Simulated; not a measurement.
# How long does r²SCAN take for C2H8AlN?

C2H8AlN (SMILES [CH3][AlH][CH2]N) has 12 atoms, and is taken here as neutral and with spin multiplicity 1. A geometry optimisation at the r²SCAN/STO-3G level (32 basis functions) finished in 66 s, on 1 thread of an Intel Xeon at 2.7 GHz. Every run below took under five minutes.

Neighbour distances at the start include: Al–C 1.93 to 1.98 Å, C–N 1.47 Å, Al–H 1.55 Å, N–H 1.05 to 1.09 Å. Geometry optimisations, run with an electronic-structure code.

| Method | Basis | Energy (hartree) | Dipole (D) | Wall time | Hardware |
| --- | --- | --- | --- | --- | --- |
| PBE-D4 | def2-SVP (100 functions) | −377.70725 | 3.29 | 29 s | 2 threads, Intel Xeon Platinum 8223CL |
| r²SCAN | STO-3G (32 functions) | −373.50845 | 1.94 | 66 s | 1 thread, Intel Xeon at 2.7 GHz |

No ratio is drawn from the two times, since the runs differ in hardware and settings.

The r²SCAN/STO-3G run was launched with `dft run input.yaml --threads 1 --pin off --max-ram 2048MiB --backend cpu --events-out ev --progress --plain --runs-dir out`.

Times are wall-clock times, each measured once on a shared host, where other jobs can slow it. The times of the program are those of a development build of December 2026. Unless noted, its times include a search for a lower state from other starts. Results belong to these settings; their convergence is not shown here.
